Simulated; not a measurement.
Cu7 at 3 levels of theory: results, times and hardware

Cu7 has 7 atoms, and is taken here with a charge of +1 and with spin multiplicity 3, which need not be its ground state. A run at the PBE0-D4/def2-SVP level (217 basis functions) took 41 s, on 4 threads of an Arm Neoverse V2. Every run below took under a minute.

Neighbour distances: Cu–Cu 2.32 to 2.47 Å. Single points, computed with an electronic-structure code. Settings: def2-SVP (217 functions); unrestricted; no search from other starts. Hardware for each run: 4 threads of an Arm Neoverse V2.

Method     Energy (hartree)  Wall time  Notes
PBE-D4     −11480.21658      48 s       started from an earlier run
r²SCAN-D4  −11481.84806      53 s       started from an earlier run
PBE0-D4    −11480.19996      41 s

No ratio to PBE-D4 is drawn for r²SCAN-D4 or PBE0-D4, because of different settings or a start from an earlier run.

The PBE0-D4 run was launched with:
    dft run in.yaml --threads 4 --pin off --events-out ev --progress --plain --max-ram 4787MiB

Times are wall-clock times, each measured once on a shared host, where other jobs can slow it. The times of the program are those of a development build of December 2026. Results belong to these settings; their convergence is not shown here.
